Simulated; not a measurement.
C4H11O2P at 3 levels of theory: results, times and hardware

C4H11O2P (SMILES CCCP(C)(=O)O) has 18 atoms, and is taken here as neutral and with spin multiplicity 1. A run at the CCSD(T)/def2-SVP level (157 basis functions) finished in 17 s, on 4 threads of an AMD EPYC 9R45 (Zen 5). Every run below took under a minute.

Neighbour distances include: P–O 1.50 to 1.65 Å, C–P 1.82 to 1.83 Å, C–C 1.53 to 1.54 Å, O–H 0.97 Å. Single points, computed with an electronic-structure code. Each run used 4 threads of an AMD EPYC 9R45 (Zen 5).

Method   Basis                       Energy (hartree)  Correlation energy (hartree)  Wall time  Notes
MP2      def2-TZVPP (382 functions)  −649.90711        −1.34071                      5.4 s      11 frozen orbitals
CCSD(T)  def2-SVP (157 functions)    −649.23076        −1.17331                      17 s       11 frozen orbitals

No cost ratio is given, since the runs differ in settings.

Another geometry was used too. Neighbour distances include: P–O 1.47 to 1.62 Å, C–P 1.83 to 1.84 Å, C–C 1.52 Å, O–H 0.96 Å. Single point, run with an electronic-structure code. Settings: def2-SVP (157 functions); no search from other starts. r²SCAN-D4 took 0.90 s on 4 threads of an AMD EPYC 9R45 (Zen 5). Result: energy −650.37182 hartree.

The CCSD(T)/def2-SVP run was launched with:
    dft run input.yaml --threads 4 --pin off --max-ram 7830MiB --events-out events.jsonl --progress --plain --runs-dir runs

Times are wall-clock times, each measured once on a host shared with other jobs, which makes it rough. The program was a development build of December 2026, and later builds may differ in speed. Unless noted, its times include a search for a lower state from other starts. The results hold for the settings shown, and need not be converged.
